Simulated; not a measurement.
# The cost of calculations on C2H6ClInO

C2H6ClInO (SMILES CC[O][InH][Cl]) has 11 atoms, and is taken here as neutral and with spin multiplicity 1. A run at the CCSD(T)/def2-TZVPP level (269 basis functions) finished in 95 s, on 4 threads of an Intel Xeon 6975P-C (Granite Rapids). Every run below took under five minutes.

Neighbour distances include: In–Cl 2.33 Å, In–O 1.97 Å, C–O 1.41 Å, C–C 1.51 Å. Single points, computed with an electronic-structure code. Settings: core potential. Each run used 4 threads of an Intel Xeon 6975P-C (Granite Rapids).

| Method | Basis | Energy (hartree) | Correlation energy (hartree) | HOMO–LUMO gap (eV) | Dipole (D) | Wall time | Notes |
| --- | --- | --- | --- | --- | --- | --- | --- |
| LDA | def2-TZVPP (269 functions) | −802.41034 | – | 4.07 | – | 1.1 s |  |
| BLYP-D4 | def2-TZVPP (269 functions) | −805.42205 | – | 4.08 | – | 1.9 s |  |
| B97M-V | def2-TZVPP (269 functions) | −805.37715 | – | 4.54 | – | 6.5 s |  |
| r²SCAN-D4 | def2-TZVPP (269 functions) | −805.46854 | – | 4.66 | 1.50 | 3.3 s | also forces |
| HSE06-D4 | def2-TZVPP (269 functions) | −805.16876 | – | 5.53 | – | 2.9 s |  |
| PBE0-D4 | def2-TZVPP (269 functions) | −805.18667 | – | 6.30 | – | 2.6 s |  |
| r²SCAN0-D4 | def2-TZVPP (269 functions) | −805.41175 | – | 6.66 | – | 3.8 s |  |
| PBE-QIDH | def2-TZVPP (269 functions) | −804.87242 | – | – | – | 4.8 s | 12 frozen orbitals |
| MP2 | def2-QZVPP (503 functions) | −804.26720 | −1.31350 | – | – | 18 s | 12 frozen orbitals |
| RPA@PBE | def2-TZVPP (269 functions) | −804.53628 | −1.67837 | – | – | 6.0 s | 12 frozen orbitals |
| CCSD(T) | def2-TZVPP (269 functions) | −804.07284 | −1.14107 | – | – | 95 s | 12 frozen orbitals |

With matching settings and hardware, PBE-QIDH/def2-TZVPP took about 4.3 times as long as LDA/def2-TZVPP, RPA@PBE/def2-TZVPP about 5.5 times and CCSD(T)/def2-TZVPP about 86 times. No ratio to LDA/def2-TZVPP is drawn for r²SCAN-D4/def2-TZVPP or MP2/def2-QZVPP, since the runs differ in settings.

The CCSD(T)/def2-TZVPP run was launched with `dft run in.yaml --threads 4 --pin off --events-out ev --progress --plain --max-ram 10444MiB`.

Times are wall-clock times, each measured once on a shared host, where other jobs can slow it. The program was a development build of December 2026, and later builds may differ in speed. Unless noted, its times include a search for a lower state from other starts. Results belong to these settings; their convergence is not shown here.
